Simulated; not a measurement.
# Si3ClF at 3 levels of theory: results, times and hardware

Si3ClF (SMILES F[Si]1(Cl)[Si]#[Si]1) has 5 atoms, and is taken here as neutral and with spin multiplicity 1. A run at the CCSD(T)/def2-SVP level (86 basis functions) finished in 14 s, on 1 thread of an AMD EPYC (Zen 3). Every run below took under a minute.

Neighbour distances: Si–Cl 2.11 Å, Si–Si 2.21 to 2.65 Å, Si–F 1.64 Å. Single points, computed with an electronic-structure code. Hardware for each run: 1 thread of an AMD EPYC (Zen 3).
- PBE0 (def2-TZVPD, 215 functions; also forces): 39 s; energy −1428.02007 hartree, HOMO–LUMO gap 2.98 eV, dipole 1.36 D
- MP2 (def2-TZVPP, 199 functions; 21 frozen orbitals): 20 s; energy −1426.57408 hartree, correlation energy −0.76083 hartree
- CCSD(T) (def2-SVP, 86 functions; 21 frozen orbitals): 14 s; energy −1425.85495 hartree, correlation energy −0.63951 hartree

No ratio to PBE0/def2-TZVPD is drawn for MP2/def2-TZVPP or CCSD(T)/def2-SVP, since the runs differ in settings.

The CCSD(T)/def2-SVP run was launched with `dft run input.yaml --threads 1 --pin off --max-ram 2610MiB --events-out events.jsonl --progress --plain --runs-dir runs`.

Times are wall-clock times, each measured once on a host shared with other jobs, which makes it rough. The program was a development build of December 2026, and later builds may differ in speed. Unless noted, its times include a search for a lower state from other starts. Results belong to these settings; their convergence is not shown here.
